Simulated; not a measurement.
# SnSi2NH7O at 4 levels of theory: results, times and hardware

SnSi2NH7O (SMILES [SiH3]O[SiH2][NH][SnH]) has 12 atoms, and is taken here as neutral and with spin multiplicity 1. A run at the CCSD(T)/def2-SVP level (125 basis functions) needed 29 s, on 2 threads of an Arm Neoverse V1. Every run below took under a minute.

Neighbour distances include: Sn–N 2.06 Å, Si–O 1.66 Å, Si–N 1.73 Å, Sn–H 1.79 Å. Single points, run with an electronic-structure code. Settings: core potential. Each run used 2 threads of an Arm Neoverse V1.

| Method | Basis | Energy (hartree) | Correlation energy (hartree) | HOMO–LUMO gap (eV) | Dipole (D) | Wall time | Notes |
| --- | --- | --- | --- | --- | --- | --- | --- |
| PBE0 | def2-SVPD (179 functions) | −926.90006 | – | 4.37 | 0.38 | 9.6 s | also forces |
| MP2 | def2-TZVPP (294 functions) | −925.81853 | −1.00689 | – | – | 14 s | 16 frozen orbitals |
| CCSD(T) | def2-SVP (125 functions) | −925.14599 | −0.72380 | – | – | 29 s | 16 frozen orbitals |

No ratio to PBE0/def2-SVPD is drawn for MP2/def2-TZVPP or CCSD(T)/def2-SVP, since the runs differ in settings.

Another geometry was used too. Neighbour distances include: Sn–N 2.08 Å, Si–O 1.60 to 1.63 Å, Si–N 1.73 Å, Sn–H 1.87 Å. Single point, run with an electronic-structure code. Settings: def2-SVP (125 functions); no search from other starts; core potential. r²SCAN-D4 took 3.6 s on 2 threads of an Arm Neoverse V1. Result: energy −927.22355 hartree, HOMO–LUMO gap 2.96 eV.

The CCSD(T)/def2-SVP run was launched with `dft run input.yaml --threads 2 --pin off --max-ram 5220MiB --events-out events.jsonl --progress --plain --runs-dir runs`.

Each time is the wall time of a single run on a shared host, where other jobs can slow it. The program was a development build of December 2026, and later builds may differ in speed. Unless noted, its times include a search for a lower state from other starts. Results belong to these settings; their convergence is not shown here.
